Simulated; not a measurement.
# The cost of calculations on Na3I4

Na3I4 has 7 atoms, and is taken here with a charge of −1 and with spin multiplicity 1. A run at the RPA@PBE/def2-TZVPD level (341 basis functions) took 38 s, on 4 threads of an Arm Neoverse V1, building on an earlier run. Every run below took under a minute.

Neighbour distances: Na–I 2.88 to 3.27 Å, Na–Na 3.53 to 3.99 Å. Single points, computed with an electronic-structure code. Settings: no search from other starts. Each one ran with 4 threads of an Arm Neoverse V1.

| Method | Basis | Energy (hartree) | Correlation energy (hartree) | HOMO–LUMO gap (eV) | Wall time | Notes |
| --- | --- | --- | --- | --- | --- | --- |
| PBE-D4 | def2-TZVPD (341 functions) | −1677.79632 | – | 1.99 | 11 s | core potential; started from an earlier run; also forces |
| r²SCAN-D4 | def2-TZVPD (341 functions) | −1678.58047 | – | 2.76 | 16 s | core potential; started from an earlier run |
| HF | STO-3G (135 functions) | −27882.73510 | – | 13.73 | 2.8 s |  |
| BHLYP-D4 | def2-TZVPD (341 functions) | −1678.01016 | – | 4.68 | 30 s | core potential; started from an earlier run |
| LC-ωPBE | def2-TZVPD (341 functions) | −1678.14851 | – | 6.84 | 12 s | core potential; started from an earlier run |
| PBE0-D4 | def2-TZVPD (341 functions) | −1677.95499 | – | 3.51 | 22 s | core potential; started from an earlier run |
| MP2 | def2-TZVPD (341 functions) | −1675.22840 | −2.52321 | – | 22 s | 19 frozen orbitals; core potential; started from an earlier run |
| RPA@PBE | def2-TZVPD (341 functions) | −1675.90197 | −3.24736 | – | 38 s | 19 frozen orbitals; core potential; started from an earlier run |

No ratio to PBE-D4/def2-TZVPD is drawn for the higher levels, since the runs differ in settings.

The RPA@PBE/def2-TZVPD run was launched with `dft run in.yaml --threads 4 --pin off --events-out ev --progress --plain --max-ram 4787MiB`.

Times are wall-clock times, each measured once on a shared host, where other jobs can slow it. The times of the program are those of a development build of December 2026. Results belong to these settings; their convergence is not shown here.
